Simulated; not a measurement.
# BSiNH3: results and run times by method

BSiNH3 (SMILES [N]=B[SiH3]) has 6 atoms, and is taken here as neutral and with spin multiplicity 2. A run at the CCSD(T)/def2-TZVPP level (146 basis functions) took 42 s, on 2 threads of an Arm Neoverse V2. Every run below took under a minute.

Neighbour distances: B–Si 1.98 Å, B–N 1.31 Å, Si–H 1.48 to 1.49 Å. Single points, run with an electronic-structure code. Settings: def2-TZVPP (146 functions); unrestricted. Each run used 2 threads of an Arm Neoverse V2.
- PBE-D4: 11 s; energy −370.56663 hartree
- r²SCAN-D4: 36 s; energy −370.75079 hartree
- B3LYP-D4: 10 s; energy −370.86331 hartree
- PBE0-D4: 12 s; energy −370.60155 hartree
- ωB97M-V: 43 s; energy −370.76988 hartree
- CCSD(T) (7 frozen orbitals): 42 s; energy −370.20167 hartree, correlation energy −0.42708 hartree

No ratio to PBE-D4 is drawn for the higher levels, because of different settings or searches for a lower state.

The CCSD(T) run was launched with `dft run in.yaml --threads 2 --pin off --events-out ev --progress --plain --max-ram 4352MiB`.

Times are wall-clock times, each measured once on a shared host, where other jobs can slow it. The times of the program are those of a development build of December 2026. Unless noted, its times include a search for a lower state from other starts. The results hold for the settings shown, and need not be converged.
